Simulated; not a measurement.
Timings for MnCu14: LDA, r²SCAN and more

The system is a supercell of composition MnCu14. A run at the r²SCAN level (15 atoms, 4×4×4 k mesh) needed 2.7 min, on 8 threads of an Intel Xeon Platinum 8259CL (Cascade Lake).

Cell: 15 atoms, edges of 6.288 Å, angles of 109.5°, 12.76 Å³ per atom. Single points with forces, run with an electronic-structure code. Settings: a 4×4×4 k mesh; spin-polarised. Each run used 8 threads of an Intel Xeon Platinum 8259CL (Cascade Lake).

Method  Basis                         Gap (eV)  Largest force (eV/Å)  Net moment (μB)  Wall time
LDA     PAW (an earlier set), 420 eV  none      0.129                 3.85             82 s
PBEsol  PAW (an earlier set), 420 eV  none      0.080                 3.94             79 s
r²SCAN  PAW (an earlier set), 500 eV  none      0.162                 4.24             2.7 min

No ratio to LDA is drawn for r²SCAN, since the runs differ in settings.

The r²SCAN run was launched with:
    dft run input.yaml --threads 8 --pin off --max-ram 18841MiB --backend cpu --events-out ev --progress --plain --runs-dir out

Times are wall-clock times, each measured once on a host shared with other jobs, which makes it rough. The program was a development build of December 2026, and later builds may differ in speed. With spin, its times can include a search for a lower state. Some runs may not have reached the lowest state. Results belong to these settings; their convergence is not shown here.
